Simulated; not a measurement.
# Timings for In2N2H8: HF and r²SCAN

In2N2H8 has 12 atoms, and is taken here as neutral and with spin multiplicity 1. A run at the r²SCAN-D4/def2-SVP level (120 basis functions) needed 2.6 s, on 2 threads of an Arm Neoverse V1. Every run below took under ten seconds.

Neighbour distances: N–H 1.01 to 1.02 Å. No bond of normal length joins its 6 pieces, which come within 2.07 Å. Single points, run with an electronic-structure code. Hardware for each run: 2 threads of an Arm Neoverse V1.

| Method | Basis | Energy (hartree) | HOMO–LUMO gap (eV) | Wall time | Notes |
| --- | --- | --- | --- | --- | --- |
| r²SCAN-D4 | def2-SVP (120 functions) | −494.53408 | 2.72 | 2.6 s | no search from other starts; core potential |
| HF | STO-3G (72 functions) | −11477.56706 | – | 1.2 s |  |

No cost ratio is given, since the runs differ in settings.

The r²SCAN-D4/def2-SVP run was launched with `dft run input.yaml --threads 2 --pin off --max-ram 5220MiB --events-out events.jsonl --progress --plain --runs-dir runs`.

Each time is the wall time of a single run on a host shared with other jobs, which makes it rough. The times of the program are those of a development build of December 2026. Unless noted, its times include a search for a lower state from other starts. The results hold for the settings shown, and need not be converged.
